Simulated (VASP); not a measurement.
# Timings for GaAl2N3: PBEsol and HSE06

The system is an interface cell of composition GaAl2N3. A run at the HSE06 level (6 atoms, 4×4×2 k mesh) finished in 17 min in VASP, with 1 MPI rank on an Intel Xeon Platinum 8375C (Ice Lake).

Cell: 6 atoms, edges of 3.181, 3.181 and 7.596 Å, angles of 90°, 90° and 120°. Single points with forces and stress, run with VASP 6.6.1. Settings: plane waves to 520 eV with PAW (Al, Ga_d, N); no spin polarisation. Each run used 1 MPI rank on an Intel Xeon Platinum 8375C (Ice Lake).

| Method | k mesh | Gap (eV) | Largest force (eV/Å) | Wall time | Notes |
| --- | --- | --- | --- | --- | --- |
| PBEsol | 6×6×3 | 2.81 | 0.010 | 28 s | also fields on a grid |
| HSE06 | 4×4×2 | 4.15 | 0.068 | 17 min |  |

No ratio is drawn from the two times, since the runs differ in settings. The time of HSE06 includes a first step with PBE, which took 15 s.

Each step of the HSE06 run was launched with `mpirun -np 1 vasp_std > vasp.out`.

Times are wall-clock times, each measured once on a shared host, where other jobs can slow it. Gaps lie between the cell's highest filled and lowest empty level on the k mesh. Results belong to these settings; their convergence is not shown here.
